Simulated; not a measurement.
# NH2TeO: results and run times by method

NH2TeO (SMILES [N-]=[TeH]O) has 5 atoms, and is taken here with a charge of −1 and with spin multiplicity 1. A run at the r²SCAN-D4/def2-SVPD level (94 basis functions) finished in 3.9 s, on 1 thread of an AMD EPYC 7R43 (Zen 3).

Neighbour distances: Te–O 2.18 Å, N–Te 1.80 Å, Te–H 1.97 Å, O–H 0.95 Å. Single points, run with an electronic-structure code. Hardware for each run: 1 thread of an AMD EPYC 7R43 (Zen 3).
- r²SCAN-D4 (def2-SVPD, 94 functions; no search from other starts; core potential): 3.9 s; energy −399.04884 hartree
- HF (STO-3G, 39 functions): 1.1 s; energy −6675.37091 hartree

No cost ratio is given, since the runs differ in settings.

The r²SCAN-D4/def2-SVPD run was launched with `dft run input.yaml --threads 1 --pin off --max-ram 2610MiB --events-out events.jsonl --progress --plain --runs-dir runs`.

Times are wall-clock times, each measured once on a host shared with other jobs, which makes it rough. The program was a development build of December 2026, and later builds may differ in speed. Unless noted, its times include a search for a lower state from other starts. Results belong to these settings; their convergence is not shown here.
